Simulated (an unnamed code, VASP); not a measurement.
# MgY3: results and run times by method

The system is a crystal of composition MgY3.

Cell: 4 atoms, space group Pm-3m, edges of 4.946 Å, angles of 90°, 30.25 Å³ per atom. Single points, computed with VASP 6.6.1. Settings: plane waves to 520 eV with PAW (Mg, Y_sv); no spin polarisation.

| Method | k mesh | Gap (eV) | Pressure (GPa) | Wall time | Hardware |
| --- | --- | --- | --- | --- | --- |
| PBE | 8×8×8 | none | −0.1 | 2.0 min | 1 MPI rank, Intel Xeon 6975P-C (Granite Rapids) |
| r²SCAN | 12×12×12 | none | 0.4 | 13 min | 1 MPI rank, AMD EPYC (Zen 5) |

No ratio is drawn from the two times, since the runs differ in hardware and settings. The time of r²SCAN includes a first step with PBE, which took 2.5 min.

Another cell: 4 atoms, space group Pm-3m, edges of 4.941 Å, angles of 90°, 30.15 Å³ per atom. Single point with forces, stress, bands on a path, DOS, populations and fields on a grid, run with the unnamed code. Settings: plane waves to 420 eV with PAW; a 6×6×6 k mesh; no spin polarisation; HSE06. Result: no gap, pressure 1.1 GPa.

Starting cell: 4 atoms, space group Pm-3m, edges of 4.950 Å, angles of 90°, 30.32 Å³ per atom. Relaxation of cell and atoms, computed with VASP 6.6.1. Settings: plane waves to 660 eV with PAW (Mg, Y_sv); a 4×4×4 k mesh; no spin polarisation. r²SCAN took 9.1 min with 1 MPI rank on an Intel Xeon. Result: relaxed volume 30.42 Å³/atom, no gap.

The time of r²SCAN includes a first relaxation with PBE, which took 2.2 min.

The HSE06 run was launched with `dft run input.yaml --threads 2 --pin off --max-ram 5120MiB --backend cpu --events-out ev --progress --plain --runs-dir out`.

Times are wall-clock times, each measured once on a shared host, where other jobs can slow it. Results belong to these settings; their convergence is not shown here.
